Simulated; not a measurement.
# SiH4SO2: results and run times by method

SiH4SO2 (SMILES O[SiH2]OS) has 8 atoms, and is taken here as neutral and with spin multiplicity 1. A run at the CCSD(T)/def2-TZVP level (160 basis functions) needed 33 s, on 2 threads of an Arm Neoverse V1. Every run below took under a minute.

Neighbour distances include: S–O 1.68 Å, Si–O 1.65 to 1.69 Å, S–H 1.36 Å, Si–H 1.49 Å. Single points, run with an electronic-structure code. Each one ran with 2 threads of an Arm Neoverse V1.

| Method | Basis | Energy (hartree) | Correlation energy (hartree) | HOMO–LUMO gap (eV) | Dipole (D) | Wall time | Notes |
| --- | --- | --- | --- | --- | --- | --- | --- |
| PBE0 | def2-TZVPD (205 functions) | −840.26439 | – | 6.01 | 0.49 | 6.6 s | also forces |
| CCSD(T) | def2-TZVP (160 functions) | −839.49986 | −0.82689 | – | – | 33 s | 12 frozen orbitals |

No cost ratio is given, since the runs differ in settings.

Another geometry was used too. Neighbour distances include: S–O 1.66 Å, Si–O 1.62 to 1.64 Å, S–H 1.34 Å, Si–H 1.45 Å. Single point, run with an electronic-structure code. Settings: def2-SVP (84 functions); no search from other starts. r²SCAN-D4 took 1.5 s on 2 threads of an Arm Neoverse V1. Result: energy −840.10775 hartree.

The CCSD(T)/def2-TZVP run was launched with `dft run input.yaml --threads 2 --pin off --max-ram 4350MiB --events-out events.jsonl --progress --plain --runs-dir runs`.

Each time is the wall time of a single run on a host shared with other jobs, which makes it rough. The program was a development build of December 2026, and later builds may differ in speed. Unless noted, its times include a search for a lower state from other starts. Results belong to these settings; their convergence is not shown here.
